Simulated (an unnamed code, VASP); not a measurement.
# Al25CN24: results and run times by method

The system is a slab of composition Al25CN24. A run at the HSE06 level (50 atoms, 1×1×1 k mesh) needed 70 min in VASP, with 8 MPI ranks on an Intel Xeon Platinum 8375C (Ice Lake).

Cell: 50 atoms, edges of 15.569, 15.569 and 15.000 Å, angles of 90°, 90° and 120°. Single points with forces, stress and populations, run with VASP 6.6.1. Settings: a 1×1×1 k mesh; spin-polarised.
- r²SCAN (plane waves to 580 eV with PAW (Al, C, N); also fields on a grid): 13 min on one NVIDIA H100 GPU and 4 MPI ranks on an AMD EPYC 7R13 (Zen 3); gap 1.91 eV, largest force 0.112 eV/Å, net moment 1.00 μB
- HSE06 (plane waves to 520 eV with PAW (Al, C, N); PRECFOCK = Fast): 70 min with 8 MPI ranks on an Intel Xeon Platinum 8375C (Ice Lake); gap 2.67 eV, largest force 0.183 eV/Å, net moment 1.00 μB

No cost ratio is given, since the runs differ in hardware and settings. The times of r²SCAN and HSE06 include a first step with PBE, which took 6.2 min and 11 min. A busy host probably lengthened the run of r²SCAN.

Starting cell: 50 atoms, edges of 15.569, 15.569 and 15.000 Å, angles of 90°, 90° and 120°. Its atoms' positions may differ from those above. Relaxation of the atoms, run with the unnamed code. Further output: populations. Settings: plane waves to 420 eV with PAW; a 1×1×1 k mesh; spin-polarised; PBEsol. Result: gap 1.12 eV, net moment 1.00 μB.

Each step of the HSE06 run was launched with `mpirun -np 8 vasp_gam > vasp.out`.

Each time is the wall time of a single run on a shared host, where other jobs can slow it. Other jobs may have used the GPU too. Gaps lie between the cell's highest filled and lowest empty level on the k mesh. Results belong to these settings; their convergence is not shown here.
